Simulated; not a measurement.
CH6BNO: results and run times by method

CH6BNO (SMILES BOCN) has 10 atoms, and is taken here as neutral and with spin multiplicity 1. A run at the CCSD(T)/def2-TZVPP level (208 basis functions) needed 90 s, on 2 threads of an Arm Neoverse V1.

Neighbour distances include: C–O 1.44 Å, B–O 1.34 Å, C–N 1.41 Å, N–H 1.01 Å. Single points, run with an electronic-structure code. Each one ran with 2 threads of an Arm Neoverse V1.

Method     Basis                       Energy (hartree)  Correlation energy (hartree)  HOMO–LUMO gap (eV)  Dipole (D)  Wall time  Notes
BLYP-D4    def2-TZVPP (208 functions)  −196.58959        –                             4.95                –           2.2 s
revPBE-D4  def2-TZVPP (208 functions)  −196.59937        –                             5.00                –           2.3 s
B97M-V     def2-TZVPP (208 functions)  −196.62109        –                             5.64                –           10 s
r²SCAN-D4  def2-TZVPP (208 functions)  −196.53281        –                             5.64                0.99        4.8 s      also forces
HF         cc-pVDZ (86 functions)      −195.39528        –                             –                   0.82        0.55 s     no search from other starts; also forces
BHLYP-D4   def2-TZVPP (208 functions)  −196.54511        –                             9.72                –           2.8 s
HSE06-D4   def2-TZVPP (208 functions)  −196.40618        –                             6.61                –           3.5 s
PBE0-D4    def2-TZVPP (208 functions)  −196.41722        –                             7.40                –           3.1 s
B2PLYP     def2-TZVPP (208 functions)  −196.48931        –                             –                   –           5.5 s      4 frozen orbitals
MP2        def2-QZVPP (408 functions)  −196.25549        −0.77965                      –                   –           22 s       4 frozen orbitals
RPA@PBE    def2-TZVPP (208 functions)  −196.61407        −1.19189                      –                   –           6.0 s      4 frozen orbitals
CCSD(T)    def2-TZVPP (208 functions)  −196.25409        −0.78798                      –                   –           90 s       4 frozen orbitals

At the same numerical settings on the same kind of machine, B2PLYP/def2-TZVPP took about 2.4 times as long as BLYP-D4/def2-TZVPP, RPA@PBE/def2-TZVPP about 2.7 times and CCSD(T)/def2-TZVPP about 40 times. No ratio to BLYP-D4/def2-TZVPP is drawn for r²SCAN-D4/def2-TZVPP or MP2/def2-QZVPP, since the runs differ in settings.

The CCSD(T)/def2-TZVPP run was launched with:
    dft run in.yaml --threads 2 --pin off --events-out ev --progress --plain --max-ram 4352MiB

Times are wall-clock times, each measured once on a shared host, where other jobs can slow it. The times of the program are those of a development build of December 2026. Unless noted, its times include a search for a lower state from other starts. The results hold for the settings shown, and need not be converged.
